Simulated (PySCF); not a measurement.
# Timings for C3H13BOSi: KT2, B3LYP and more

C3H13BOSi (SMILES C[O+](C)[BH2-]C[SiH3]) has 19 atoms, and is taken here as neutral and with spin multiplicity 1. An NMR calculation at the B3LYP/pcSseg-1 level (174 basis functions) finished in 36 s in PySCF, on 1 thread of an Arm Neoverse N1. Every run below took under a minute.

Neighbour distances include: Si–C 1.88 Å, C–O 1.42 Å, B–O 1.67 Å, B–C 1.61 Å. NMR calculations, computed with PySCF 2.14.0 (with in-house routines). Settings: pcSseg-1 (174 functions); density fitting. Hardware for each run: 1 thread of an Arm Neoverse N1.
- KT2: 52 s; mean C shielding 142.2 ppm, mean H shielding 28.13 ppm, HOMO–LUMO gap 6.37 eV
- KT3: 49 s; mean C shielding 142.3 ppm, mean H shielding 28.36 ppm, HOMO–LUMO gap 6.44 eV
- B3LYP: 36 s; mean C shielding 138.5 ppm, mean H shielding 28.45 ppm, HOMO–LUMO gap 8.07 eV
- PBE0: 35 s; mean C shielding 144.4 ppm, mean H shielding 28.31 ppm, HOMO–LUMO gap 8.61 eV
- mPW1PW91: 35 s; mean C shielding 143.6 ppm, mean H shielding 28.38 ppm, HOMO–LUMO gap 8.66 eV

At the same numerical settings on the same kind of machine, PBE0 took about 0.68 times as long as KT2. A ratio under one can come from fewer iterations or a quieter host.

Times are wall-clock times, each measured once on a shared host, where other jobs can slow it. The results hold for the settings shown, and need not be converged.
